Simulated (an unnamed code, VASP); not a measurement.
# Timings for MgGe63: PBEsol and HSE06

The system is a supercell of composition MgGe63 with a charge of −1 per cell. A run at the HSE06 level (64 atoms, 1×1×1 shifted k mesh) needed 2.3 min in the unnamed code, on one NVIDIA GB300 GPU and 8 threads of an Arm Neoverse V2.

Cell: 64 atoms, edges of 11.351 Å, angles of 90°, 22.85 Å³ per atom. Single point with forces, populations and analysis of states, computed with the unnamed code. Settings: plane waves to 420 eV with PAW; a 1×1×1 shifted k mesh; spin-polarised; symmetry off. HSE06 took 2.3 min on one NVIDIA GB300 GPU and 8 threads of an Arm Neoverse V2. Result: largest force 0.247 eV/Å.

At one k point in this cell, the results of HSE06 may be off.

The cell is the same as above. Single point with forces, stress, populations and fields on a grid, computed with VASP 6.6.1. Settings: plane waves to 520 eV with PAW (Ge_d, Mg); a 1×1×1 shifted k mesh; spin-polarised; symmetry off. Result: no gap, largest force 0.205 eV/Å.

The HSE06 run was launched with `dft run in.yaml --threads 8 --pin off --max-ram 118750MiB --runs-dir r --events-out ev --progress --plain --backend cuda --devices 0,`.

Each time is the wall time of a single run on a shared host, where other jobs can slow it. Other jobs may have used the GPU too. The times of the unnamed code are those of a development build of December 2026. With spin, its times can include a search for a lower state. The 1×1×1 mesh is coarse, and a denser one would cost more. The results hold for the settings shown, and need not be converged.
